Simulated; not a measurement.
# The cost of calculations on C4H4BrFO

C4H4BrFO (SMILES O=C=C(Br)CCF) has 11 atoms, and is taken here as neutral and with spin multiplicity 1. A run at the r²SCAN-D4/def2-SVP level (136 basis functions) took 2.2 s, on 4 threads of an Arm Neoverse V1. Every run below took under ten seconds.

Neighbour distances include: C–Br 1.93 Å, C–F 1.37 Å, C–O 1.16 Å, C–C 1.30 to 1.53 Å. Single points, run with an electronic-structure code. Each one ran with 4 threads of an Arm Neoverse V1.
- r²SCAN-D4 (def2-SVP, 136 functions; no search from other starts): 2.2 s; energy −2903.26801 hartree
- HF (STO-3G, 52 functions): 0.40 s; energy −2868.42177 hartree

No cost ratio is given, since the runs differ in settings.

The r²SCAN-D4/def2-SVP run was launched with `dft run input.yaml --threads 4 --pin off --max-ram 7830MiB --events-out events.jsonl --progress --plain --runs-dir runs`.

Times are wall-clock times, each measured once on a shared host, where other jobs can slow it. The times of the program are those of a development build of December 2026. Unless noted, its times include a search for a lower state from other starts. The results hold for the settings shown, and need not be converged.
